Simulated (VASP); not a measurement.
# Ag2CdZn: results and run times by method

The system is a crystal of composition Ag2CdZn. A run at the r²SCAN level (4 atoms, 2×2×1 k mesh) took 71 s in VASP, with 1 MPI rank on an Intel Xeon Platinum 8259CL (Cascade Lake). Every run below took under five minutes.

Cell: 4 atoms, space group Cmm2, edges of 2.960, 2.960 and 9.587 Å, angles of 90°, 90° and 117.6°, 18.60 Å³ per atom. Single points with forces and stress, run with VASP 6.6.1. Settings: plane waves to 520 eV with PAW (Ag, Cd, Zn); no spin polarisation. Hardware for each run: 1 MPI rank on an Intel Xeon Platinum 8259CL (Cascade Lake).

| Method | k mesh | Gap (eV) | Pressure (GPa) | Largest force (eV/Å) | Wall time | Notes |
| --- | --- | --- | --- | --- | --- | --- |
| PBE | 6×6×2 | none | −0.5 | 0.502 | 84 s | also fields on a grid |
| r²SCAN | 2×2×1 | none | 1.0 | 0.969 | 71 s |  |

No cost ratio is given, since the runs differ in settings. The forces show that the atoms are well away from equilibrium. The time of r²SCAN includes a first step with PBE, which took 13 s.

Each step of the r²SCAN run was launched with `mpirun -np 1 vasp_std > vasp.out`.

Each time is the wall time of a single run on a shared host, where other jobs can slow it. The 2×2×1 mesh is coarse, and a denser one would cost more. Results belong to these settings; their convergence is not shown here.
